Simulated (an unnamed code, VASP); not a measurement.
# TlBiTe3: PBEsol and r²SCAN

The system is a crystal of composition TlBiTe3. A relaxation of cell and atoms at the r²SCAN+rVV10 level (10 atoms, 4×4×4 k mesh) finished in 2.6 min in the unnamed code, on 4 threads of an Arm Neoverse V1.

Starting cell: 10 atoms, space group R-3, edges of 8.145 Å, angles of 55.1°, 33.89 Å³ per atom. Relaxation of cell and atoms, computed with the unnamed code. Settings: plane waves to 500 eV with PAW; a 4×4×4 k mesh; no spin polarisation. r²SCAN+rVV10 took 2.6 min on 4 threads of an Arm Neoverse V1. Result: relaxed volume 35.74 Å³/atom, gap 0.50 eV.

The cell is the same as at the start above. Single point with forces and stress, computed with VASP 6.6.1. Settings: plane waves to 500 eV with PAW (Bi_d, Te, Tl_d); a 4×4×4 k mesh; no spin polarisation; PBEsol. Result: gap 0.17 eV, pressure 0.0 GPa, largest force 0.010 eV/Å.

The r²SCAN+rVV10 run was launched with `dft run input.yaml --threads 4 --pin off --max-ram 4608MiB --backend cpu --events-out ev --progress --plain --runs-dir out`.

Each time is the wall time of a single run on a shared host, where other jobs can slow it. The times of the unnamed code are those of a development build of December 2026. Gaps are read on the k mesh, which can miss the band edges. Results belong to these settings; their convergence is not shown here.
